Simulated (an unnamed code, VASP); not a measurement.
# TlSnF3: results and run times by method

The system is a crystal of composition TlSnF3. A run at the HSE06 level (5 atoms, 4×4×4 k mesh) took 32 min in VASP, with 4 MPI ranks on an Intel Xeon Platinum 8375C (Ice Lake).

Cell: 5 atoms, space group Pm-3m, edges of 4.651 Å, angles of 90°, 20.13 Å³ per atom. Single points, run with VASP 6.6.1. Settings: no spin polarisation.
- PBE (plane waves to 600 eV with PAW (F, Sn_d, Tl_d); 6×6×6 mesh): 60 s with 1 MPI rank on an Intel Xeon Platinum 8481C (Sapphire Rapids); gap 0.45 eV, pressure 2.3 GPa
- r²SCAN (plane waves to 660 eV with PAW (F, Sn_d, Tl_d); 6×6×6 mesh): 6.4 min with 1 MPI rank on an Intel Xeon Platinum 8481C (Sapphire Rapids); gap 0.53 eV, pressure 0.0 GPa
- HSE06 (plane waves to 520 eV with PAW (F, Sn_d, Tl_d); 4×4×4 mesh): 32 min with 4 MPI ranks on an Intel Xeon Platinum 8375C (Ice Lake); gap 1.02 eV, pressure 1.7 GPa

No ratio to PBE is drawn for r²SCAN or HSE06, since the runs differ in hardware or settings. The times of r²SCAN and HSE06 include a first step with PBE, which took 82 s and 12 s.

Starting cell: 5 atoms, space group Pm-3m, edges of 4.636 Å, angles of 90°, 19.93 Å³ per atom. Relaxation of cell and atoms, computed with the unnamed code. Settings: plane waves to 500 eV with PAW; a 6×6×6 k mesh; no spin polarisation; r²SCAN+rVV10. Result: relaxed volume 19.71 Å³/atom, gap 0.35 eV.

Each step of the HSE06 run was launched with `mpirun -np 4 vasp_std > vasp.out`.

Each time is the wall time of a single run on a shared host, where other jobs can slow it. Gaps are read on the k mesh, which can miss the band edges. Results belong to these settings; their convergence is not shown here.
